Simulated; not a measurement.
# What HF and r²SCAN cost for AlGeSiH6

AlGeSiH6 (SMILES [AlH2][SiH2][GeH2+]) has 9 atoms, and is taken here with a charge of +1 and with spin multiplicity 1. A run at the r²SCAN-D4/def2-SVP level (98 basis functions) took 0.86 s, on 2 threads of an Intel Xeon 6975P-C (Granite Rapids). Every run below took under ten seconds.

Neighbour distances include: Ge–Si 2.75 Å, Al–Si 2.49 Å, Ge–H 1.57 to 1.58 Å, Si–H 1.49 Å. Single points, computed with an electronic-structure code. Each one ran with 2 threads of an Intel Xeon 6975P-C (Granite Rapids).

| Method | Basis | Energy (hartree) | HOMO–LUMO gap (eV) | Wall time | Notes |
| --- | --- | --- | --- | --- | --- |
| r²SCAN-D4 | def2-SVP (98 functions) | −2611.67560 | 2.42 | 0.86 s | no search from other starts |
| HF | STO-3G (42 functions) | −2579.62718 | – | 0.14 s |  |

No cost ratio is given, since the runs differ in settings.

The r²SCAN-D4/def2-SVP run was launched with `dft run input.yaml --threads 2 --pin off --max-ram 4350MiB --events-out events.jsonl --progress --plain --runs-dir runs`.

Times are wall-clock times, each measured once on a host shared with other jobs, which makes it rough. The program was a development build of December 2026, and later builds may differ in speed. Unless noted, its times include a search for a lower state from other starts. Results belong to these settings; their convergence is not shown here.
